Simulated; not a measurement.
# What PBE and PBE0 cost for Al2H8O7

Al2H8O7 has 17 atoms, and is taken here as neutral and with spin multiplicity 3, which need not be its ground state. A run at the PBE0-D4/def2-TZVP level (339 basis functions) took 87 s, on 4 threads of an Arm Neoverse V2.

Neighbour distances: Al–Al 2.88 Å, Al–O 1.73 to 2.08 Å, O–H 0.97 to 0.99 Å. Single points, computed with an electronic-structure code. Settings: def2-TZVP (339 functions); unrestricted; no search from other starts. Each run used 4 threads of an Arm Neoverse V2.

| Method | Energy (hartree) | Wall time | Notes |
| --- | --- | --- | --- |
| PBE-D4 | −1015.92928 | 10 s | started from an earlier run |
| PBE0-D4 | −1015.92736 | 87 s |  |

No ratio is drawn from the two times, since the runs differ in settings.

The PBE0-D4 run was launched with `dft run in.yaml --threads 4 --pin off --events-out ev --progress --plain --max-ram 4787MiB`.

Each time is the wall time of a single run on a shared host, where other jobs can slow it. The times of the program are those of a development build of December 2026. The results hold for the settings shown, and need not be converged.
